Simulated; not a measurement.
# The cost of calculations on C4H5BrO2Si

C4H5BrO2Si (SMILES [SiH3]Oc1ccc(Br)o1) has 13 atoms, and is taken here as neutral and with spin multiplicity 1. A run at the CCSD(T)/def2-SVP level (159 basis functions) finished in 92 s, on 2 threads of an Intel Xeon at 2.7 GHz.

Neighbour distances include: C–Br 1.85 Å, Si–O 1.70 Å, C–O 1.32 to 1.36 Å, C–C 1.36 to 1.44 Å. Single points, run with an electronic-structure code. Hardware for each run: 2 threads of an Intel Xeon at 2.7 GHz.
- MP2 (def2-TZVPP, 346 functions; 20 frozen orbitals): 38 s; energy −3167.06872 hartree, correlation energy −1.48640 hartree
- CCSD(T) (def2-SVP, 159 functions; 20 frozen orbitals): 92 s; energy −3166.09510 hartree, correlation energy −1.28872 hartree

No cost ratio is given, since the runs differ in settings.

Another geometry was used too. Neighbour distances include: C–Br 1.86 Å, Si–O 1.65 Å, C–O 1.32 to 1.35 Å, C–C 1.36 to 1.42 Å. Single point, computed with an electronic-structure code. Settings: def2-SVP (159 functions); no search from other starts. r²SCAN-D4 took 2.9 s on 2 threads of an Intel Xeon at 2.7 GHz. Result: energy −3168.69364 hartree.

The CCSD(T)/def2-SVP run was launched with `dft run input.yaml --threads 2 --pin off --max-ram 5220MiB --events-out events.jsonl --progress --plain --runs-dir runs`.

Times are wall-clock times, each measured once on a host shared with other jobs, which makes it rough. The program was a development build of December 2026, and later builds may differ in speed. Unless noted, its times include a search for a lower state from other starts. Results belong to these settings; their convergence is not shown here.
